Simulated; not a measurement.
# C3H8Ge2O: results and run times by method

C3H8Ge2O has 14 atoms, and is taken here as neutral and with spin multiplicity 1. A run at the CCSD(T)/def2-SVP level (160 basis functions) finished in 16 s, on 4 threads of an Intel Xeon 6975P-C (Granite Rapids). Every run below took under a minute.

Neighbour distances include: Ge–Ge 2.99 Å, Ge–O 1.80 Å, Ge–C 1.96 to 1.98 Å, C–C 1.35 to 1.50 Å. Single points, run with an electronic-structure code. Hardware for each run: 4 threads of an Intel Xeon 6975P-C (Granite Rapids).

| Method | Basis | Energy (hartree) | Correlation energy (hartree) | Wall time | Notes |
| --- | --- | --- | --- | --- | --- |
| MP2 | def2-TZVPP (332 functions) | −4345.19716 | −1.23874 | 6.9 s | 22 frozen orbitals |
| CCSD(T) | def2-SVP (160 functions) | −4344.32313 | −1.11978 | 16 s | 22 frozen orbitals |

No cost ratio is given, since the runs differ in settings.

Another geometry was used too. Neighbour distances include: Ge–Ge 2.97 Å, Ge–O 1.76 to 1.78 Å, Ge–C 1.96 to 1.98 Å, C–C 1.33 to 1.50 Å. Single point, run with an electronic-structure code. Settings: def2-SVP (160 functions); no search from other starts. r²SCAN-D4 took 1.2 s on 4 threads of an Intel Xeon 6975P-C (Granite Rapids). Result: energy −4347.58576 hartree.

The CCSD(T)/def2-SVP run was launched with `dft run input.yaml --threads 4 --pin off --max-ram 7830MiB --events-out events.jsonl --progress --plain --runs-dir runs`.

Times are wall-clock times, each measured once on a shared host, where other jobs can slow it. The program was a development build of December 2026, and later builds may differ in speed. Unless noted, its times include a search for a lower state from other starts. Results belong to these settings; their convergence is not shown here.
